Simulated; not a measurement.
Timings for Ba3SrSn4O12: PBEsol and r²SCAN

The system is a periodic cell of composition Ba3SrSn4O12. A run at the r²SCAN level (40 atoms, 1×1×1 shifted k mesh) finished in 18 s, on 7 threads of an Arm Neoverse V2. Every run below took under a minute.

Starting cell: 40 atoms, edges of 8.212 Å, angles of 90°, 13.85 Å³ per atom. Relaxation of the atoms and part of the cell, computed with an electronic-structure code. Further output: populations. Settings: plane waves to 420 eV with PAW; a 1×1×1 shifted k mesh; no spin polarisation; symmetry off. PBEsol took 45 s on 7 threads of an Arm Neoverse V2. Result: relaxed volume 13.84 Å³/atom, gap 2.66 eV.

Another cell: 40 atoms, space group P1, edges of 8.212 Å, angles of 90°, 13.84 Å³ per atom. Single point with forces, populations and analysis of states, run with an electronic-structure code. Settings: plane waves to 500 eV with PAW; a 1×1×1 shifted k mesh; no spin polarisation; symmetry off. r²SCAN took 18 s on 7 threads of an Arm Neoverse V2. Result: gap 3.37 eV, largest force 0.124 eV/Å.

The r²SCAN run was launched with:
    dft run in.yaml --threads 7 --pin off --max-ram 13300MiB --runs-dir r --events-out ev --progress --plain

Times are wall-clock times, each measured once on a host shared with other jobs, which makes it rough. The program was a development build of December 2026, and later builds may differ in speed. Gaps are read on the k mesh, which can miss the band edges. The 1×1×1 mesh is coarse, and a denser one would cost more. Results belong to these settings; their convergence is not shown here.
